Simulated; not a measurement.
# TiGe2N4 at 2 levels of theory: results, times and hardware

The system is a crystal of composition TiGe2N4. A relaxation of cell and atoms at the r²SCAN+rVV10 level (7 atoms, 6×8×6 k mesh) needed 90 s, on 4 threads of an Arm Neoverse V1. Every run below took under five minutes.

Starting cell: 7 atoms, space group P2/m, edges of 4.960, 2.970 and 5.026 Å, angles of 90°, 106.2° and 90°, 10.16 Å³ per atom. Relaxation of cell and atoms, computed with an electronic-structure code. Settings: plane waves to 500 eV with PAW; a 6×8×6 k mesh; no spin polarisation. r²SCAN+rVV10 took 90 s on 4 threads of an Arm Neoverse V1. Result: relaxed volume 10.12 Å³/atom, gap 0.31 eV.

Starting cell: 7 atoms, space group P1, edges of 4.973, 2.936 and 5.103 Å, angles of 89.7°, 106.3° and 89.6°, 10.22 Å³ per atom. Relaxation of cell and atoms, computed with an electronic-structure code. Settings: plane waves to 420 eV with PAW; a 4×6×4 k mesh; no spin polarisation. PBEsol took 3.3 min on 4 threads of an Arm Neoverse V1. Result: relaxed volume 11.61 Å³/atom, gap 1.94 eV.

The r²SCAN+rVV10 run was launched with `dft run input.yaml --threads 4 --pin off --max-ram 4608MiB --backend cpu --events-out ev --progress --plain --runs-dir out`.

Each time is the wall time of a single run on a host shared with other jobs, which makes it rough. The program was a development build of December 2026, and later builds may differ in speed. Gaps are read on the k mesh, which can miss the band edges. The results hold for the settings shown, and need not be converged.
